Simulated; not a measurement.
# The cost of calculations on C2H7GaO2

C2H7GaO2 (SMILES [CH3][GaH][CH](O)O) has 12 atoms, and is taken here as neutral and with spin multiplicity 1. A run at the CCSD(T)/def2-SVP level (123 basis functions) took 47 s, on 2 threads of an Arm Neoverse N1.

Neighbour distances include: Ga–C 1.98 to 2.01 Å, C–O 1.41 to 1.42 Å, Ga–H 1.59 Å, O–H 0.97 Å. Single points, computed with an electronic-structure code. Hardware for each run: 2 threads of an Arm Neoverse N1.

| Method | Basis | Energy (hartree) | Correlation energy (hartree) | Wall time | Notes |
| --- | --- | --- | --- | --- | --- |
| MP2 | def2-TZVPP (270 functions) | −2153.91763 | −1.06504 | 15 s | 13 frozen orbitals |
| CCSD(T) | def2-SVP (123 functions) | −2153.26154 | −0.93252 | 47 s | 13 frozen orbitals |

No cost ratio is given, since the runs differ in settings.

The CCSD(T)/def2-SVP run was launched with `dft run input.yaml --threads 2 --pin off --max-ram 5220MiB --events-out events.jsonl --progress --plain --runs-dir runs`.

Each time is the wall time of a single run on a shared host, where other jobs can slow it. The times of the program are those of a development build of December 2026. Unless noted, its times include a search for a lower state from other starts. Results belong to these settings; their convergence is not shown here.
